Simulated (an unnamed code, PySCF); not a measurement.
# The cost of calculations on BSiH4

BSiH4 (SMILES B[SiH2]) has 6 atoms, and is taken here as neutral and with spin multiplicity 4, which need not be its ground state. A run at the full CI/STO-3G level (18 basis functions) took 5.4 s in the unnamed code, on 1 thread of an Intel Xeon Platinum 8259CL (Cascade Lake). Every run below took under five minutes.

Neighbour distances: B–Si 1.88 Å, Si–H 1.47 Å, B–H 1.18 Å. Single points, computed with the unnamed code. Settings: STO-3G (18 functions); unrestricted. Hardware for each run: 1 thread of an Intel Xeon Platinum 8259CL (Cascade Lake).

| Method | Energy (hartree) | Correlation energy (hartree) | Wall time | Notes |
| --- | --- | --- | --- | --- |
| BLYP | −312.66486 | – | 3.9 s |  |
| PBE | −312.51222 | – | 3.3 s |  |
| r²SCAN | −312.68743 | – | 7.5 s |  |
| HF | −311.97226 | – | 0.36 s |  |
| HSE06 | −312.55790 | – | 5.1 s |  |
| PBE0 | −312.56698 | – | 3.3 s |  |
| ωB97X | −312.70752 | – | 17 s |  |
| B2PLYP | −312.51622 | – | 4.2 s | 6 frozen orbitals |
| MP2 | −312.02801 | −0.05575 | 0.22 s | 6 frozen orbitals |
| RPA@PBE | −312.11376 | −0.15927 | 4.8 s | 6 frozen orbitals |
| CCSD(T) | −312.06142 | −0.08915 | 0.34 s | 6 frozen orbitals |
| CCSDT | −312.06181 | −0.08955 | 1.9 s | 6 frozen orbitals |
| CCSDT(Q) | −312.06180 | −0.08954 | 1.4 s | 6 frozen orbitals |
| CCSDTQ | −312.06179 | −0.08953 | 61 s | 6 frozen orbitals |
| full CI | −312.06173 | – | 5.4 s | 6 frozen orbitals |

No ratio to PBE is drawn for the higher levels, because of different settings or searches for a lower state. CCSDTQ lies 0.37 millihartree below CCSD(T).

The geometry is the same as above. Single points, computed with PySCF 2.14.0. Settings: STO-3G (18 functions); unrestricted. Each one ran with 1 thread of an Intel Xeon Platinum 8488C (Sapphire Rapids).

| Method | Energy (hartree) | Correlation energy (hartree) | Dipole (D) | Notes |
| --- | --- | --- | --- | --- |
| PBE | −312.51222 | – | 1.70 |  |
| r²SCAN | −312.68744 | – | 1.68 |  |
| B3LYP | −312.73460 | – | 1.74 |  |
| B2PLYP | −312.51622 | – | – | 6 frozen orbitals |
| MP2 | −312.02801 | −0.05575 | – | 6 frozen orbitals |
| CISD | −312.05667 | −0.08440 | – | 6 frozen orbitals |
| CCSD(T) | −312.06142 | −0.08915 | – | 6 frozen orbitals |
| CCSDT | −312.06181 | −0.08955 | – | 6 frozen orbitals |

CCSDT lies 0.39 millihartree below CCSD(T).

The full CI run was launched with `dft run in.yaml --threads 1 --pin off --max-ram 2610MiB --events-out events.jsonl --progress --plain --runs-dir runs`.

Times are wall-clock times, each measured once on a shared host, where other jobs can slow it. The unnamed code was a development build of December 2026, and later builds may differ in speed. Unless noted, its times include a search for a lower state from other starts. Results belong to these settings; their convergence is not shown here.
